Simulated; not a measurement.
How long does PBE0 take for WH6O3?

WH6O3 has 10 atoms, and is taken here as neutral and with spin multiplicity 1. A geometry optimisation at the PBE0-D4/def2-SVP level (104 basis functions) finished in 77 s, on 2 threads of an Arm Neoverse V2. Every run below took under five minutes.

Neighbour distances at the start: W–O 1.94 Å, W–H 1.72 Å, O–H 1.01 Å. Geometry optimisation, run with an electronic-structure code. Settings: def2-SVP (104 functions); core potential. BHLYP-D4 took 39 s on 2 threads of an Intel Xeon Platinum 8259CL (Cascade Lake). Result: energy −295.98433 hartree, dipole 0.56 D.

Neighbour distances at the start: W–O 1.94 Å, W–H 1.72 Å, O–H 1.01 Å. Geometry optimisation, computed with an electronic-structure code. Settings: def2-SVP (104 functions); core potential. PBE0-D4 took 77 s on 2 threads of an Arm Neoverse V2. Result: energy −295.98479 hartree, dipole 2.15 D.

The PBE0-D4 run was launched with:
    dft run input.yaml --threads 2 --pin off --max-ram 3072MiB --backend cpu --events-out ev --progress --plain --runs-dir out

Times are wall-clock times, each measured once on a host shared with other jobs, which makes it rough. The times of the program are those of a development build of December 2026. Unless noted, its times include a search for a lower state from other starts. The results hold for the settings shown, and need not be converged.
